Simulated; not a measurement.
# Timings for BGeSiH5O: MP2 and CCSD(T)

BGeSiH5O has 9 atoms, and is taken here as neutral and with spin multiplicity 1. A run at the CCSD(T)/def2-SVP level (103 basis functions) finished in 8.1 s, on 2 threads of an Arm Neoverse V1. Every run below took under ten seconds.

Neighbour distances include: Ge–Si 2.45 Å, Si–O 1.79 Å, B–O 1.36 Å, Ge–H 1.62 Å. Single points, computed with an electronic-structure code. Each one ran with 2 threads of an Arm Neoverse V1.

| Method | Basis | Energy (hartree) | Correlation energy (hartree) | Wall time | Notes |
| --- | --- | --- | --- | --- | --- |
| MP2 | def2-TZVPP (222 functions) | −2467.52592 | −0.69578 | 5.4 s | 16 frozen orbitals |
| CCSD(T) | def2-SVP (103 functions) | −2466.98181 | −0.64004 | 8.1 s | 16 frozen orbitals |

No ratio is drawn from the two times, since the runs differ in settings.

The CCSD(T)/def2-SVP run was launched with `dft run input.yaml --threads 2 --pin off --max-ram 4350MiB --events-out events.jsonl --progress --plain --runs-dir runs`.

Times are wall-clock times, each measured once on a shared host, where other jobs can slow it. The times of the program are those of a development build of December 2026. Unless noted, its times include a search for a lower state from other starts. The results hold for the settings shown, and need not be converged.
